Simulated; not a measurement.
# C4F12Sn at 3 levels of theory: results, times and hardware

C4F12Sn has 17 atoms, and is taken here with a charge of +1 and with spin multiplicity 2. A run at the PBE0-D4/def2-SVP level (250 basis functions) finished in 26 s, on 4 threads of an Arm Neoverse V1.

Neighbour distances: Sn–C 2.21 Å, C–F 1.34 Å. Single points, run with an electronic-structure code. Settings: def2-SVP (250 functions); unrestricted; no search from other starts; core potential. Each run used 4 threads of an Arm Neoverse V1.

| Method | Energy (hartree) | Wall time | Notes |
| --- | --- | --- | --- |
| PBE-D4 | −1562.14535 | 12 s | started from an earlier run |
| PBE0-D4 | −1562.09163 | 26 s |  |

No ratio is drawn from the two times, since the runs differ in settings.

The starting geometry is the same as above. Geometry optimisation, run with an electronic-structure code. Settings: def2-SVP (250 functions); unrestricted; no search from other starts; core potential. r²SCAN-D4 took 11 min on 4 threads of an Arm Neoverse V1. Result: energy −1562.92107 hartree.

The PBE0-D4 run was launched with `dft run in.yaml --threads 4 --pin off --events-out ev --progress --plain --max-ram 6963MiB`.

Each time is the wall time of a single run on a shared host, where other jobs can slow it. The program was a development build of December 2026, and later builds may differ in speed. The results hold for the settings shown, and need not be converged.
